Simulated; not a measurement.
# What PBE and CCSD(T) cost for CH2BO

CH2BO has 5 atoms, and is taken here with a charge of +1 and with spin multiplicity 1. A run at the CCSD(T)/def2-TZVPP level (121 basis functions) finished in 6.0 s, on 2 threads of an Arm Neoverse V1. Every run below took under ten seconds.

Neighbour distances: C–O 1.22 Å, B–C 1.41 Å, O–H 0.99 Å, B–H 1.17 Å. Single points, run with an electronic-structure code. Settings: def2-TZVPP (121 functions). Each run used 2 threads of an Arm Neoverse V1.
- PBE-D4: 0.95 s; energy −138.80753 hartree
- r²SCAN-D4: 1.9 s; energy −138.89406 hartree
- B3LYP-D4: 1.2 s; energy −138.98645 hartree
- PBE0-D4: 1.1 s; energy −138.80968 hartree, HOMO–LUMO gap 2.63 eV
- ωB97M-V: 8.0 s; energy −138.93054 hartree
- CCSD(T) (3 frozen orbitals): 6.0 s; energy −138.69314 hartree, correlation energy −0.48292 hartree

With matching settings and hardware, ωB97M-V took about 4.3 times as long as r²SCAN-D4, and CCSD(T) about 3.2 times.

The CCSD(T) run was launched with `dft run in.yaml --threads 2 --pin off --events-out ev --progress --plain --max-ram 4352MiB`.

Each time is the wall time of a single run on a host shared with other jobs, which makes it rough. The program was a development build of December 2026, and later builds may differ in speed. Unless noted, its times include a search for a lower state from other starts. Results belong to these settings; their convergence is not shown here.
